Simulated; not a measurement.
Timings for EuIrSi3: PBE, r²SCAN and more

The system is a crystal of composition EuIrSi3. A relaxation of cell and atoms at the r²SCAN level (5 atoms, 10×10×10 k mesh) needed 2.0 min, on 8 threads of an Arm Neoverse V2. Every run below took under five minutes.

Starting cell: 5 atoms, space group I4mm, edges of 5.838 Å, angles of 137.1°, 137.1° and 62.3°, 18.22 Å³ per atom. Relaxations of cell and atoms, run with an electronic-structure code. Further output: populations. Settings: a 10×10×10 k mesh; spin-polarised.

Method  Basis        Relaxed volume (Å³/atom)  Gap (eV)  Net moment (μB)  Wall time  Hardware                                              Notes
PBE     PAW, 420 eV  17.79                     none      6.67             71 s       8 threads, Intel Xeon Platinum 8259CL (Cascade Lake)
PBEsol  PAW, 420 eV  17.22                     none      6.64             1.8 min    8 threads, Intel Xeon Platinum 8259CL (Cascade Lake)  also fields on a grid
r²SCAN  PAW, 500 eV  17.61                     none      6.71             2.0 min    8 threads, Arm Neoverse V2

No ratio to PBE is drawn for r²SCAN, since the runs differ in hardware and settings.

The r²SCAN run was launched with:
    dft run input.yaml --threads 8 --pin off --max-ram 14336MiB --backend cpu --events-out ev --progress --plain --runs-dir out

Each time is the wall time of a single run on a host shared with other jobs, which makes it rough. The times of the program are those of a development build of December 2026. Some runs may not have reached the lowest state. The results hold for the settings shown, and need not be converged.
